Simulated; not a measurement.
# K6Ta3Nb3O18: results and run times by method

The system is an interface cell of composition K6Ta3Nb3O18. A run at the HSE06 level (30 atoms, 4×4×1 k mesh) needed 11 s, on one NVIDIA GB200 GPU and 8 threads of an Arm Neoverse V2. Every run below took under a minute.

Cell: 30 atoms, edges of 3.985, 3.985 and 23.917 Å, angles of 90°. Single point with forces, populations and analysis of states, run with an electronic-structure code. Settings: plane waves to 420 eV with PAW; a 4×4×1 k mesh; no spin polarisation. HSE06 took 11 s on one NVIDIA GB200 GPU and 8 threads of an Arm Neoverse V2. Result: gap 2.86 eV, largest force 0.126 eV/Å.

Another structure of this composition, at the start: 30 atoms, edges of 3.985, 3.985 and 23.918 Å, angles of 90°. Relaxation of the atoms and part of the cell, computed with an electronic-structure code. Further output: populations. Settings: plane waves to 420 eV with PAW; a 5×5×1 k mesh; no spin polarisation. PBEsol took 4.5 s on one NVIDIA GB200 GPU and 8 threads of an Arm Neoverse V2. Result: gap 1.62 eV.

The HSE06 run was launched with `dft run in.yaml --threads 8 --pin off --max-ram 118750MiB --runs-dir r --events-out ev --progress --plain --backend cuda --devices 0, --max-vram 170GiB`.

Times are wall-clock times, each measured once on a shared host, where other jobs can slow it. Other jobs may have used the GPU too. The program was a development build of December 2026, and later builds may differ in speed. Gaps lie between the cell's highest filled and lowest empty level on the k mesh. Results belong to these settings; their convergence is not shown here.
